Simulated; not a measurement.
# The cost of calculations on CMo

CMo has 2 atoms, and is taken here with a charge of +1 and with spin multiplicity 4, which need not be its ground state. A run at the CCSDT(Q)/def2-TZVPP level (87 basis functions) needed 31 s, on one NVIDIA H100 GPU and 2 threads of an AMD EPYC 7R13 (Zen 3). Every run below took under a minute.

Neighbour distances: Mo–C 1.65 Å. Single points, computed with an electronic-structure code. Settings: def2-TZVPP (87 functions); core potential.

| Method | Energy (hartree) | Correlation energy (hartree) | Wall time | Hardware | Notes |
| --- | --- | --- | --- | --- | --- |
| BLYP | −105.81438 | – | 7.5 s | 1 thread, AMD EPYC 7R13 (Zen 3) | unrestricted |
| PBE | −105.81897 | – | 6.5 s | 1 thread, AMD EPYC 7R13 (Zen 3) | unrestricted |
| r²SCAN | −105.85324 | – | 9.5 s | 1 thread, AMD EPYC 7R13 (Zen 3) | unrestricted |
| HF | −105.01965 | – | 6.5 s | 1 thread, AMD EPYC 7R13 (Zen 3) | unrestricted |
| B3LYP | −105.86155 | – | 4.6 s | 1 thread, AMD EPYC 7R13 (Zen 3) | unrestricted |
| PBE0 | −105.78341 | – | 2.5 s | 1 thread, AMD EPYC 7R13 (Zen 3) | unrestricted |
| ωB97M-V | −105.73433 | – | 19 s | 1 thread, AMD EPYC 7R13 (Zen 3) | unrestricted |
| B2PLYP | −105.64056 | – | 4.6 s | 1 thread, AMD EPYC 7R13 (Zen 3) | 5 frozen orbitals; unrestricted |
| RPA@PBE | −105.43584 | −0.45739 | 9.5 s | 1 thread, AMD EPYC 7R13 (Zen 3) | 5 frozen orbitals; unrestricted |
| CCSD(T) | −105.30835 | −0.32343 | 33 s | 1 thread, AMD EPYC 7R13 (Zen 3) | 5 frozen orbitals; restricted open-shell |
| CCSDT(Q) | −105.31125 | −0.32633 | 31 s | 1 × NVIDIA H100 + 2 threads, AMD EPYC 7R13 (Zen 3) | 5 frozen orbitals; restricted open-shell |

No ratio to PBE is drawn for the higher levels, because of different hardware or settings or searches for a lower state. ⟨S²⟩ of the unrestricted determinant reaches 4.51, against 3.75 for a pure spin state. CCSDT(Q) lies 2.90 millihartree below CCSD(T).

The CCSDT(Q) run was launched with `dft run in.yaml --threads 2 --pin off --events-out ev --progress --plain --max-ram 24576MiB --backend cuda --devices 0, --max-vram 18GiB`.

Times are wall-clock times, each measured once on a shared host, where other jobs can slow it. Other jobs may have used the GPU too. The times of the program are those of a development build of December 2026. Unless noted, its times include a search for a lower state from other starts. The results hold for the settings shown, and need not be converged.
